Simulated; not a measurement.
How long does CCSD(T) take for C6H15B?

C6H15B has 22 atoms, and is taken here as neutral and with spin multiplicity 1. A run at the CCSD(T)/def2-SVP level (173 basis functions) took 86 s, on 4 threads of an Arm Neoverse V1, building on an earlier run.

Neighbour distances: C–C 1.53 to 1.56 Å, B–C 1.58 to 1.59 Å, C–H 1.11 to 1.12 Å. Single points, computed with an electronic-structure code. Settings: no search from other starts; started from an earlier run. Each one ran with 4 threads of an Arm Neoverse V1.

Method        Basis                      Energy (hartree)  Correlation energy (hartree)  HOMO–LUMO gap (eV)  Dipole (D)  Wall time  Notes
PBE-D4        def2-TZVP (307 functions)  −262.24833        –                             5.21                0.14        6.0 s      also forces
r²SCAN-D4     def2-TZVP (307 functions)  −262.45802        –                             5.84                –           9.0 s
HF            def2-TZVP (307 functions)  −260.72702        –                             14.33               –           4.0 s
CAM-B3LYP-D4  def2-TZVP (307 functions)  −262.47584        –                             10.10               –           7.5 s
PBE0-D4       def2-TZVP (307 functions)  −262.30368        –                             7.55                –           7.0 s
ωB97X-V       def2-TZVP (307 functions)  −262.55860        –                             12.16               –           18 s
MP2           def2-TZVP (307 functions)  −261.85540        −1.12838                      –                   –           8.0 s      7 frozen orbitals
CCSD(T)       def2-SVP (173 functions)   −261.54300        −1.08831                      –                   –           86 s       7 frozen orbitals

No ratio to PBE-D4/def2-TZVP is drawn for the higher levels, since the runs differ in settings.

The CCSD(T)/def2-SVP run was launched with:
    dft run in.yaml --threads 4 --pin off --events-out ev --progress --plain --max-ram 4787MiB

Times are wall-clock times, each measured once on a host shared with other jobs, which makes it rough. The times of the program are those of a development build of December 2026. Results belong to these settings; their convergence is not shown here.
